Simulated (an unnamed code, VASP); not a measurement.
Si47C49: results and run times by method

The system is a supercell of composition Si47C49 with a charge of +2 per cell. A run at the HSE06 level (96 atoms, 1×1×1 shifted k mesh) finished in 15 s in the unnamed code, on one NVIDIA GB200 GPU and 8 threads of an Arm Neoverse V2.

Cell: 96 atoms, edges of 9.234, 10.663 and 10.076 Å, angles of 90°, 10.33 Å³ per atom. Single point with forces, populations and analysis of states, computed with the unnamed code. Settings: plane waves to 420 eV with PAW; a 1×1×1 shifted k mesh; no spin polarisation; symmetry off. HSE06 took 15 s on one NVIDIA GB200 GPU and 8 threads of an Arm Neoverse V2. Result: largest force 0.159 eV/Å.

At one k point in this cell, the results of HSE06 may be off.

The cell is the same as above. Single point with forces and stress, run with VASP 6.6.1. Settings: plane waves to 520 eV with PAW (C, Si); a 1×1×1 shifted k mesh; no spin polarisation; symmetry off; PBEsol. Result: largest force 0.231 eV/Å.

The HSE06 run was launched with:
    dft run in.yaml --threads 8 --pin off --max-ram 118750MiB --runs-dir r --events-out ev --progress --plain --backend cuda --devices 0, --max-vram 170GiB

Times are wall-clock times, each measured once on a host shared with other jobs, which makes it rough. Other jobs may have used the GPU too. The times of the unnamed code are those of a development build of December 2026. Results belong to these settings; their convergence is not shown here.
